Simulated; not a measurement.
# What PBE and r²SCAN cost for InGa7P8

The system is a periodic cell of composition InGa7P8. A relaxation of cell and atoms at the r²SCAN level (16 atoms, 4×4×4 k mesh) needed 1.9 min, on 8 threads of an Arm Neoverse V2. Every run below took under five minutes.

Starting cell: 16 atoms, space group P1, edges of 6.740, 6.740 and 7.783 Å, angles of 90°, 106.8° and 99.6°, 20.83 Å³ per atom. Relaxations of cell and atoms, computed with an electronic-structure code. Settings: a 4×4×4 k mesh; no spin polarisation.

| Method | Basis | Relaxed volume (Å³/atom) | Gap (eV) | Wall time | Hardware |
| --- | --- | --- | --- | --- | --- |
| PBE | PAW (an earlier set), 420 eV | 21.51 | 1.29 | 89 s | 8 threads, Arm Neoverse V1 |
| PBEsol | PAW (an earlier set), 420 eV | 20.74 | 1.42 | 88 s | 8 threads, Arm Neoverse V1 |
| r²SCAN | PAW (an earlier set), 500 eV | 20.91 | 1.86 | 1.9 min | 8 threads, Arm Neoverse V2 |

No ratio to PBE is drawn for r²SCAN, since the runs differ in hardware and settings.

The r²SCAN run was launched with `dft run input.yaml --threads 8 --pin off --max-ram 22528MiB --backend cpu --events-out ev --progress --plain --runs-dir out`.

Times are wall-clock times, each measured once on a shared host, where other jobs can slow it. The times of the program are those of a development build of December 2026. Gaps are read on the k mesh, which can miss the band edges. The results hold for the settings shown, and need not be converged.
